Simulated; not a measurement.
# What r²SCAN and CCSD(T) cost for CO2Te

CO2Te (SMILES O=C=[Te]=O) has 4 atoms, and is taken here as neutral and with spin multiplicity 1. A run at the CCSD(T)/def2-TZVPP level (143 basis functions) took 2.1 min, on 1 thread of an Intel Xeon at 2.5 GHz (Skylake/Cascade Lake). Every run below took under five minutes.

Neighbour distances: Te–O 1.85 Å, C–Te 2.14 Å, C–O 1.14 Å. Single points, computed with an electronic-structure code. Settings: core potential. Each run used 1 thread of an Intel Xeon at 2.5 GHz (Skylake/Cascade Lake).
- PBE0 (def2-TZVPD, 176 functions; also forces): 14 s; energy −456.37721 hartree, HOMO–LUMO gap 3.21 eV, dipole 4.02 D
- CCSD(T) (def2-TZVPP, 143 functions; 7 frozen orbitals): 2.1 min; energy −455.65598 hartree, correlation energy −1.08924 hartree

No cost ratio is given, since the runs differ in settings.

Another geometry was used too. Neighbour distances: Te–O 1.81 Å, C–Te 2.00 Å, C–O 1.15 Å. Single point, run with an electronic-structure code. Settings: def2-SVP (68 functions); no search from other starts; core potential. r²SCAN-D4 took 2.4 s on 1 thread of an Intel Xeon at 2.5 GHz (Skylake/Cascade Lake). Result: energy −456.32273 hartree.

The CCSD(T)/def2-TZVPP run was launched with `dft run input.yaml --threads 1 --pin off --max-ram 2610MiB --events-out events.jsonl --progress --plain --runs-dir runs`.

Each time is the wall time of a single run on a host shared with other jobs, which makes it rough. The program was a development build of December 2026, and later builds may differ in speed. Unless noted, its times include a search for a lower state from other starts. Results belong to these settings; their convergence is not shown here.
